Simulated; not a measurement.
# CH3ClSi3 at 2 levels of theory: results, times and hardware

CH3ClSi3 has 8 atoms, and is taken here as neutral and with spin multiplicity 1. A run at the r²SCAN-D4/def2-SVP level (101 basis functions) took 2.2 s, on 2 threads of an Arm Neoverse V1. Every run below took under ten seconds.

Neighbour distances include: Si–Cl 2.43 Å, Si–Si 2.27 Å, Si–C 1.81 to 1.82 Å, Si–H 1.48 to 1.50 Å. Single points, computed with an electronic-structure code. Each one ran with 2 threads of an Arm Neoverse V1.

| Method | Basis | Energy (hartree) | Wall time | Notes |
| --- | --- | --- | --- | --- |
| r²SCAN-D4 | def2-SVP (101 functions) | −1367.95242 | 2.2 s | no search from other starts |
| HF | STO-3G (44 functions) | −1350.45582 | 0.24 s |  |

No cost ratio is given, since the runs differ in settings.

The r²SCAN-D4/def2-SVP run was launched with `dft run input.yaml --threads 2 --pin off --max-ram 4350MiB --events-out events.jsonl --progress --plain --runs-dir runs`.

Each time is the wall time of a single run on a host shared with other jobs, which makes it rough. The program was a development build of December 2026, and later builds may differ in speed. Unless noted, its times include a search for a lower state from other starts. Results belong to these settings; their convergence is not shown here.
